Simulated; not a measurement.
NbH3SeO3: results and run times by method

NbH3SeO3 has 8 atoms, and is taken here as neutral and with spin multiplicity 1. A run at the CCSD(T)/def2-SVP level (120 basis functions) finished in 29 s, on 4 threads of an Intel Xeon at 2.5 GHz, building on an earlier run.

Neighbour distances: Nb–Se 2.30 Å, Nb–O 1.89 Å, O–H 0.97 Å. Single points, run with an electronic-structure code. Settings: no search from other starts; core potential; started from an earlier run. Each one ran with 4 threads of an Intel Xeon at 2.5 GHz.

Method     Basis                      Energy (hartree)  Correlation energy (hartree)  HOMO–LUMO gap (eV)  Wall time  Notes
BLYP-D4    def2-TZVP (199 functions)  −2686.35816       –                             3.56                3.0 s
PBE-D4     def2-TZVP (199 functions)  −2685.79444       –                             3.61                3.4 s
B97M-V     def2-TZVP (199 functions)  −2685.84737       –                             3.99                11 s
r²SCAN-D4  def2-TZVP (199 functions)  −2686.27084       –                             3.93                6.5 s
HF         def2-TZVP (199 functions)  −2682.85281       –                             11.06               5.5 s
HSE06-D4   def2-TZVP (199 functions)  −2685.80488       –                             4.64                6.0 s
LC-ωPBE    def2-TZVP (199 functions)  −2685.87783       –                             9.96                4.1 s
PBE0-D4    def2-TZVP (199 functions)  −2685.81244       –                             5.41                5.0 s
B2PLYP     def2-TZVP (199 functions)  −2685.72759       –                             –                   9.5 s      12 frozen orbitals
MP2        def2-TZVP (199 functions)  −2684.25976       −1.40693                      –                   7.0 s      12 frozen orbitals
RPA@PBE    def2-TZVP (199 functions)  −2684.79831       −2.03832                      –                   8.0 s      12 frozen orbitals
CCSD(T)    def2-SVP (120 functions)   −2683.42410       −1.16659                      –                   29 s       12 frozen orbitals

No ratio to PBE-D4/def2-TZVP is drawn for the higher levels, because of different settings or a start from an earlier run.

The CCSD(T)/def2-SVP run was launched with:
    dft run in.yaml --threads 4 --pin off --events-out ev --progress --plain --max-ram 3916MiB

Times are wall-clock times, each measured once on a host shared with other jobs, which makes it rough. The program was a development build of December 2026, and later builds may differ in speed. Results belong to these settings; their convergence is not shown here.
